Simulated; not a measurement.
# What r²SCAN and CCSD(T) cost for C4H6BF

C4H6BF (SMILES BC1=CC(F)C1) has 12 atoms, and is taken here as neutral and with spin multiplicity 1. A run at the CCSD(T)/def2-SVP level (114 basis functions) took 17 s, on 2 threads of an Arm Neoverse V1. Every run below took under a minute.

Neighbour distances include: C–F 1.38 Å, C–C 1.37 to 1.56 Å, B–C 1.54 Å, C–H 1.10 to 1.12 Å. Single points, computed with an electronic-structure code. Each run used 2 threads of an Arm Neoverse V1.
- MP2 (def2-TZVPP, 270 functions; 6 frozen orbitals): 8.7 s; energy −280.10376 hartree, correlation energy −0.98849 hartree
- CCSD(T) (def2-SVP, 114 functions; 6 frozen orbitals): 17 s; energy −279.66666 hartree, correlation energy −0.87341 hartree

No cost ratio is given, since the runs differ in settings.

Another geometry was used too. Neighbour distances include: C–F 1.37 Å, C–C 1.35 to 1.55 Å, B–C 1.53 Å, C–H 1.07 to 1.10 Å. Single point, computed with an electronic-structure code. Settings: def2-SVP (114 functions); no search from other starts. r²SCAN-D4 took 2.2 s on 2 threads of an Arm Neoverse V1. Result: energy −280.27020 hartree.

The CCSD(T)/def2-SVP run was launched with `dft run input.yaml --threads 2 --pin off --max-ram 4350MiB --events-out events.jsonl --progress --plain --runs-dir runs`.

Each time is the wall time of a single run on a host shared with other jobs, which makes it rough. The program was a development build of December 2026, and later builds may differ in speed. Unless noted, its times include a search for a lower state from other starts. Results belong to these settings; their convergence is not shown here.
